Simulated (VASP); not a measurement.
# What PBE and HSE06 cost for AcHg

The system is a crystal of composition AcHg. A run at the HSE06 level (2 atoms, 6×6×6 k mesh) needed 39 min in VASP, with 1 MPI rank on an Intel Xeon.

Cell: 2 atoms, space group Pm-3m, edges of 4.051 Å, angles of 90°, 33.24 Å³ per atom. Single points, run with VASP 6.6.1. Settings: no spin polarisation. Each run used 1 MPI rank on an Intel Xeon.
- PBE (plane waves to 500 eV with PAW (Ac, Hg); 10×10×10 mesh): 46 s; no gap, pressure 0.0 GPa
- r²SCAN (plane waves to 800 eV with PAW (Ac, Hg); 10×10×10 mesh): 4.7 min; no gap, pressure −0.4 GPa
- HSE06 (plane waves to 400 eV with PAW (Ac, Hg); 6×6×6 mesh): 39 min; no gap, pressure −0.6 GPa

No ratio to PBE is drawn for r²SCAN or HSE06, since the runs differ in settings. The times of r²SCAN and HSE06 include a first step with PBE, which took 62 s and 9.1 s.

Each step of the HSE06 run was launched with `mpirun -np 1 vasp_std > vasp.out`.

Times are wall-clock times, each measured once on a host shared with other jobs, which makes it rough. Results belong to these settings; their convergence is not shown here.
